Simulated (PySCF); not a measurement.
# How long does PBE0 take for C4H4N2O?

C4H4N2O (SMILES [O-][n+]1cccnc1) has 11 atoms, and is taken here as neutral and with spin multiplicity 1. An NMR calculation at the PBE0/pcSseg-1 level (139 basis functions) finished in 9.5 s in PySCF, on 1 thread of an Arm Neoverse V1. Every run below took under a minute.

Neighbour distances: N–O 1.25 Å, C–N 1.31 to 1.38 Å, C–C 1.38 to 1.39 Å, C–H 1.09 Å. NMR calculation, run with PySCF 2.14.0 (with in-house routines). Settings: pcSseg-1 (139 functions); density fitting. PBE0 took 9.5 s on 1 thread of an Arm Neoverse V1. Result: mean C shielding 40.7 ppm, mean H shielding 23.23 ppm, HOMO–LUMO gap 5.07 eV.

The geometry is the same as above. Single point, run with PySCF 2.14.0 (with in-house routines). Settings: ma-def2-TZVP (269 functions); density fitting. ωB97X-D3(BJ) took 16 s on 1 thread of an Arm Neoverse V1. Result: energy −339.71992 hartree, HOMO–LUMO gap 9.12 eV, dipole 3.85 D.

Times are wall-clock times, each measured once on a host shared with other jobs, which makes it rough. Results belong to these settings; their convergence is not shown here.
